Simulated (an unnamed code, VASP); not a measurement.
# TlGaI6: results and run times by method

The system is a crystal of composition TlGaI6. A relaxation of cell and atoms at the r²SCAN+rVV10 level (8 atoms, 4×4×4 k mesh) needed 2.7 min in the unnamed code, on 4 threads of an Intel Xeon at 2.5 GHz (Skylake/Cascade Lake).

Starting cell: 8 atoms, space group Fm-3m, edges of 8.207 Å, angles of 60°, 48.87 Å³ per atom. Relaxation of cell and atoms, computed with the unnamed code. Further output: fields on a grid. Settings: plane waves to 500 eV with PAW; a 4×4×4 k mesh; no spin polarisation. r²SCAN+rVV10 took 2.7 min on 4 threads of an Intel Xeon at 2.5 GHz (Skylake/Cascade Lake). Result: relaxed volume 49.41 Å³/atom, no gap.

The cell is the same as at the start above. Single point with forces and stress, computed with VASP 6.6.1. Settings: plane waves to 500 eV with PAW (Ga_d, I, Tl_d); a 4×4×4 k mesh; no spin polarisation; PBEsol. Result: no gap, pressure 0.0 GPa.

The r²SCAN+rVV10 run was launched with `dft run input.yaml --threads 4 --pin off --max-ram 4608MiB --backend cpu --events-out ev --progress --plain --runs-dir out`.

Times are wall-clock times, each measured once on a shared host, where other jobs can slow it. The times of the unnamed code are those of a development build of December 2026. Results belong to these settings; their convergence is not shown here.
